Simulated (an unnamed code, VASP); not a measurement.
# Timings for BeSn32C32: HSE06

The system is a supercell of composition BeSn32C32 with a charge of +2 per cell. A run at the HSE06 level (65 atoms, 1×1×1 shifted k mesh) needed 19 s in the unnamed code, on one NVIDIA GB200 GPU and 8 threads of an Arm Neoverse V2.

Cell: 65 atoms, edges of 10.068 Å, angles of 90°, 15.70 Å³ per atom. Single point with forces, populations and analysis of states, computed with the unnamed code. Settings: plane waves to 420 eV with PAW; a 1×1×1 shifted k mesh; no spin polarisation; symmetry off. HSE06 took 19 s on one NVIDIA GB200 GPU and 8 threads of an Arm Neoverse V2. Result: gap 2.78 eV, largest force 0.057 eV/Å.

The cell is the same as above. Single point with forces and stress, run with VASP 6.6.1. Settings: plane waves to 520 eV with PAW (Be, C, Sn_d); a 1×1×1 shifted k mesh; no spin polarisation; symmetry off. PBEsol result: largest force 0.134 eV/Å.

The HSE06 run was launched with `dft run in.yaml --threads 8 --pin off --max-ram 118750MiB --runs-dir r --events-out ev --progress --plain --backend cuda --devices 0, --max-vram 170GiB`.

Times are wall-clock times, each measured once on a shared host, where other jobs can slow it. Other jobs may have used the GPU too. The times of the unnamed code are those of a development build of December 2026. Gaps lie between the cell's highest filled and lowest empty level on the k mesh. Results belong to these settings; their convergence is not shown here.
